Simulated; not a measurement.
# Timings for AlO6: PBE and r²SCAN

The system is a crystal of composition AlO6. A run at the r²SCAN level (7 atoms, 12×12×4 k mesh) needed 91 s, on 1 thread of an Intel Xeon Platinum 8488C (Sapphire Rapids). Every run below took under five minutes.

Cell: 7 atoms, space group P-3m1, edges of 2.979, 2.979 and 13.668 Å, angles of 90°, 90° and 120°, 15.00 Å³ per atom. Single points with forces, stress and populations, run with an electronic-structure code. Settings: spin-polarised. Each run used 1 thread of an Intel Xeon Platinum 8488C (Sapphire Rapids).
- PBE (plane waves to 420 eV with PAW; 12×12×2 mesh): 28 s; no gap, pressure 0.0 GPa, largest force 0.014 eV/Å, net moment 4.86 μB
- r²SCAN (plane waves to 500 eV with PAW; 12×12×4 mesh): 91 s; no gap, pressure −3.2 GPa, largest force 0.777 eV/Å, net moment 4.93 μB

No cost ratio is given, since the runs differ in settings.

The r²SCAN run was launched with `dft run input.yaml --threads 1 --pin off --max-ram 2560MiB --backend cpu --events-out ev --progress --plain --runs-dir out`.

Each time is the wall time of a single run on a shared host, where other jobs can slow it. The program was a development build of December 2026, and later builds may differ in speed. With spin, its times can include a search for a lower state. Some runs may not have reached the lowest state. Results belong to these settings; their convergence is not shown here.
